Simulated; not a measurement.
# The cost of calculations on C5H9FO2

C5H9FO2 (SMILES COC1CCOC1F) has 17 atoms, and is taken here as neutral and with spin multiplicity 1. A run at the r²SCAN-D4/def2-SVP level (157 basis functions) needed 9.3 s, on 2 threads of an AMD EPYC (Zen 3). Every run below took under ten seconds.

Neighbour distances: C–F 1.39 Å, C–O 1.36 to 1.43 Å, C–C 1.53 to 1.54 Å, C–H 1.09 to 1.10 Å. Single points, run with an electronic-structure code. Each one ran with 2 threads of an AMD EPYC (Zen 3).

| Method | Basis | Energy (hartree) | HOMO–LUMO gap (eV) | Wall time | Notes |
| --- | --- | --- | --- | --- | --- |
| r²SCAN-D4 | def2-SVP (157 functions) | −445.64655 | 7.65 | 9.3 s | no search from other starts |
| HF | STO-3G (49 functions) | −438.01511 | – | 1.7 s |  |

No cost ratio is given, since the runs differ in settings.

The r²SCAN-D4/def2-SVP run was launched with `dft run input.yaml --threads 2 --pin off --max-ram 5220MiB --events-out events.jsonl --progress --plain --runs-dir runs`.

Times are wall-clock times, each measured once on a shared host, where other jobs can slow it. The program was a development build of December 2026, and later builds may differ in speed. Unless noted, its times include a search for a lower state from other starts. Results belong to these settings; their convergence is not shown here.
